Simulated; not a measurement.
# Cd10H28Te10 at 2 levels of theory: results, times and hardware

Cd10H28Te10 has 48 atoms, and is taken here as neutral and with spin multiplicity 3, which need not be its ground state. A run at the PBE0-D4/def2-TZVP level (1068 basis functions) needed 39 s, on one NVIDIA H100 GPU and 11 threads of an AMD EPYC 7R13 (Zen 3). Every run below took under a minute.

Neighbour distances include: Cd–Te 2.80 to 3.52 Å, Cd–Cd 3.17 to 3.48 Å, Te–H 1.68 to 1.70 Å, Cd–H 1.68 to 2.03 Å. No bond of normal length joins Cd10H22Te10, H2, H2 and H2, which come within 2.83 Å. Single points, computed with an electronic-structure code. Settings: def2-TZVP (1068 functions); unrestricted; no search from other starts; density fitting; core potential. Hardware for each run: one NVIDIA H100 GPU and 11 threads of an AMD EPYC 7R13 (Zen 3).
- PBE-D4 (started from an earlier run): 33 s; energy −4374.85856 hartree
- PBE0-D4: 39 s; energy −4374.94515 hartree

No ratio is drawn from the two times, since the runs differ in settings.

The PBE0-D4 run was launched with `dft run in.yaml --threads 11 --pin off --events-out ev --progress --plain --max-ram 174080MiB --backend cuda --devices 0, --max-vram 75GiB`.

Each time is the wall time of a single run on a host shared with other jobs, which makes it rough. The program was a development build of December 2026, and later builds may differ in speed. Results belong to these settings; their convergence is not shown here.
